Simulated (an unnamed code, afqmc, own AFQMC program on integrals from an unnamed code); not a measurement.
# How long does full CI take for LiGa?

LiGa has 2 atoms, and is taken here as neutral and with spin multiplicity 3, which need not be its ground state. A run at the full CI/aug-cc-pVDZ level (59 basis functions) needed 8.5 s in the unnamed code, on 1 thread of an Arm Neoverse V2.

Neighbour distances: Li–Ga 2.81 Å. Single points, computed with the unnamed code.

| Method | Basis | Energy (hartree) | Correlation energy (hartree) | Wall time | Hardware | Notes |
| --- | --- | --- | --- | --- | --- | --- |
| PBE | aug-cc-pVDZ (59 functions) | −1931.97481 | – | 9.0 s | 1 thread, Arm Neoverse V2 | unrestricted |
| r²SCAN | aug-cc-pVDZ (59 functions) | −1932.26906 | – | 21 s | 1 thread, Arm Neoverse V2 | unrestricted |
| HF | aug-cc-pVDZ (59 functions) | −1930.63702 | – | 2.8 s | 1 thread, Arm Neoverse V2 | unrestricted |
| B3LYP | aug-cc-pVDZ (59 functions) | −1932.34707 | – | 8.0 s | 1 thread, Arm Neoverse V2 | unrestricted |
| PBE0 | aug-cc-pVDZ (59 functions) | −1932.01644 | – | 7.0 s | 1 thread, Arm Neoverse V2 | unrestricted |
| ωB97M-V | aug-cc-pVDZ (59 functions) | −1932.17289 | – | 17 s | 1 thread, Arm Neoverse V2 | unrestricted |
| B2PLYP | aug-cc-pVDZ (59 functions) | −1931.85543 | – | 6.5 s | 1 thread, Arm Neoverse V2 | 15 frozen orbitals; unrestricted |
| RPA@PBE | aug-cc-pVDZ (59 functions) | −1930.72758 | −0.10898 | 13 s | 1 thread, Arm Neoverse V2 | 15 frozen orbitals; unrestricted |
| CCSD(T) | aug-cc-pVDZ (59 functions) | −1930.69370 | −0.05668 | 13 s | 1 thread, Arm Neoverse V2 | 15 frozen orbitals; unrestricted |
| CCSD(T) | def2-QZVPPD (130 functions) | −1930.77195 | −0.06363 | 17 s | 1 × NVIDIA H100 + 1 thread, AMD EPYC 7R13 (Zen 3) | 15 frozen orbitals; unrestricted |
| CCSDT(Q) | aug-cc-pVDZ (59 functions) | −1930.69441 | −0.05738 | 25 s | 1 thread, Arm Neoverse V2 | 15 frozen orbitals; unrestricted |
| full CI | aug-cc-pVDZ (59 functions) | −1930.69423 | – | 8.5 s | 1 thread, Arm Neoverse V2 | 15 frozen orbitals; restricted open-shell |

No ratio to PBE/aug-cc-pVDZ is drawn for the higher levels, because of different hardware or settings or searches for a lower state. CCSDT(Q)/aug-cc-pVDZ lies 0.71 millihartree below CCSD(T)/aug-cc-pVDZ.

The geometry is the same as above. Single point, computed with afqmc (an in-house AFQMC program). Settings: aug-cc-pVDZ (59 functions); unrestricted; 4 correlated electrons; integrals made beforehand. AFQMC/HF (phaseless, with the HF trial state; statistical error 0.83 millihartree) result: energy −1930.69048 hartree.

The full CI/aug-cc-pVDZ run was launched with `dft run in.yaml --threads 1 --pin off --events-out ev --progress --plain --max-ram 2393MiB`.

Times are wall-clock times, each measured once on a shared host, where other jobs can slow it. Other jobs may have used the GPU too. The unnamed code was a development build of December 2026, and later builds may differ in speed. Unless noted, its times include a search for a lower state from other starts. Results belong to these settings; their convergence is not shown here.
